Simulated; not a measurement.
# How long does r²SCAN take for AlGeSiHF2?

AlGeSiHF2 (SMILES [F][AlH-]1[Ge+]=[Si]1F) has 6 atoms, and is taken here as neutral and with spin multiplicity 1. A run at the r²SCAN-D4/def2-SVP level (101 basis functions) needed 1.8 s, on 1 thread of an Intel Xeon 6975P-C (Granite Rapids).

Neighbour distances include: Ge–Si 2.21 Å, Al–Ge 2.48 Å, Al–Si 2.51 Å, Si–F 1.63 Å. Single points, computed with an electronic-structure code. Each run used 1 thread of an Intel Xeon 6975P-C (Granite Rapids).

| Method | Basis | Energy (hartree) | HOMO–LUMO gap (eV) | Wall time | Notes |
| --- | --- | --- | --- | --- | --- |
| r²SCAN-D4 | def2-SVP (101 functions) | −2808.55636 | 1.42 | 1.8 s | no search from other starts |
| HF | STO-3G (47 functions) | −2772.93840 | – | 0.30 s |  |

No ratio is drawn from the two times, since the runs differ in settings.

The r²SCAN-D4/def2-SVP run was launched with `dft run input.yaml --threads 1 --pin off --max-ram 2610MiB --events-out events.jsonl --progress --plain --runs-dir runs`.

Times are wall-clock times, each measured once on a host shared with other jobs, which makes it rough. The program was a development build of December 2026, and later builds may differ in speed. Unless noted, its times include a search for a lower state from other starts. Results belong to these settings; their convergence is not shown here.
